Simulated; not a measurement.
CuBiTe2: results and run times by method

The system is a crystal of composition CuBiTe2. A run at the HSE06 level (4 atoms, 4×4×2 k mesh) took 27 s, on 4 threads of an Arm Neoverse V2. Every run below took under a minute.

Cell: 4 atoms, space group P4/mmm, edges of 4.271, 4.271 and 6.222 Å, angles of 90°, 28.37 Å³ per atom. Single points with forces and stress, computed with an electronic-structure code. Settings: plane waves to 420 eV with PAW; no spin polarisation. Each one ran with 4 threads of an Arm Neoverse V2.

Method  k mesh  Gap (eV)  Pressure (GPa)  Wall time
PBE     4×4×4   none      0.7             1.4 s
HSE06   4×4×2   none      0.0             27 s

No ratio is drawn from the two times, since the runs differ in settings.

The HSE06 run was launched with:
    dft run input.yaml --threads 4 --pin off --max-ram 3686MiB --backend cpu --events-out ev --progress --plain --runs-dir out

Each time is the wall time of a single run on a shared host, where other jobs can slow it. The program was a development build of December 2026, and later builds may differ in speed. The 4×4×2 mesh is coarse, and a denser one would cost more. Results belong to these settings; their convergence is not shown here.
